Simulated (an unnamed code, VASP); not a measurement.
# The cost of calculations on K2LiBr3

The system is a crystal of composition K2LiBr3. A relaxation of cell and atoms at the r²SCAN+rVV10 level (6 atoms, 8×8×8 k mesh) took 2.1 min in the unnamed code, on 2 threads of an AMD EPYC 7R13 (Zen 3).

Starting cell: 6 atoms, space group Immm, edges of 9.105 Å, angles of 152.6°, 147.4° and 43.1°, 31.12 Å³ per atom. Relaxation of cell and atoms, run with the unnamed code. Further output: fields on a grid. Settings: plane waves to 500 eV with PAW; an 8×8×8 k mesh; no spin polarisation. r²SCAN+rVV10 took 2.1 min on 2 threads of an AMD EPYC 7R13 (Zen 3). Result: relaxed volume 31.06 Å³/atom, gap 4.47 eV.

The cell is the same as at the start above. Single point with forces and stress, run with VASP 6.6.1. Settings: plane waves to 750 eV with PAW (Br, K_sv, Li_sv); a 6×6×6 k mesh; no spin polarisation; PBEsol. Result: gap 3.89 eV, pressure 0.1 GPa.

The r²SCAN+rVV10 run was launched with `dft run input.yaml --threads 2 --pin off --max-ram 29491MiB --backend cpu --events-out ev --progress --plain --runs-dir out`.

Times are wall-clock times, each measured once on a host shared with other jobs, which makes it rough. The times of the unnamed code are those of a development build of December 2026. Gaps are read on the k mesh, which can miss the band edges. The results hold for the settings shown, and need not be converged.
